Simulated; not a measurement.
# C2N3: results and run times by method

The system is a crystal of composition C2N3. A run at the r²SCAN level (10 atoms, 6×6×4 k mesh) took 38 s, on 1 thread of an AMD EPYC (Zen 3). Every run below took under a minute.

Cell: 10 atoms, space group P6/mmm, edges of 7.192, 7.192 and 7.855 Å, angles of 90°, 90° and 120°, 35.19 Å³ per atom. Single points with forces and stress, computed with an electronic-structure code. Settings: no spin polarisation. Each one ran with 1 thread of an AMD EPYC (Zen 3).
- PBE (plane waves to 420 eV with PAW; 3×3×2 mesh): 6.8 s; gap 5.24 eV, pressure 0.0 GPa, largest force 0.002 eV/Å
- r²SCAN (plane waves to 500 eV with PAW; 6×6×4 mesh): 38 s; gap 5.62 eV, pressure −1.1 GPa, largest force 1.318 eV/Å

No cost ratio is given, since the runs differ in settings.

The r²SCAN run was launched with `dft run input.yaml --threads 1 --pin off --max-ram 2560MiB --backend cpu --events-out ev --progress --plain --runs-dir out`.

Times are wall-clock times, each measured once on a host shared with other jobs, which makes it rough. The times of the program are those of a development build of December 2026. Gaps are read on the k mesh, which can miss the band edges. Results belong to these settings; their convergence is not shown here.
